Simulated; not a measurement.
# How long does PBE0 take for C9H14O3S2?

C9H14O3S2 has 28 atoms, and is taken here with a charge of +1 and with spin multiplicity 2. A run at the PBE0-D4/def2-SVP level (274 basis functions) needed 45 s, on 4 threads of an Arm Neoverse V2. Every run below took under a minute.

Neighbour distances: S–O 1.47 to 1.51 Å, C–S 1.78 to 1.82 Å, C–C 1.39 Å, C–H 1.09 to 1.11 Å. No bond of normal length joins CH3O3S and C8H11S, which come within 1.86 Å. Single points, computed with an electronic-structure code. Settings: def2-SVP (274 functions); unrestricted; no search from other starts. Each run used 4 threads of an Arm Neoverse V2.

| Method | Energy (hartree) | Wall time | Notes |
| --- | --- | --- | --- |
| PBE-D4 | −1371.38232 | 41 s | started from an earlier run |
| PBE0-D4 | −1371.46037 | 45 s |  |

No ratio is drawn from the two times, since the runs differ in settings.

The PBE0-D4 run was launched with `dft run in.yaml --threads 4 --pin off --events-out ev --progress --plain --max-ram 6963MiB`.

Each time is the wall time of a single run on a host shared with other jobs, which makes it rough. The program was a development build of December 2026, and later builds may differ in speed. Results belong to these settings; their convergence is not shown here.
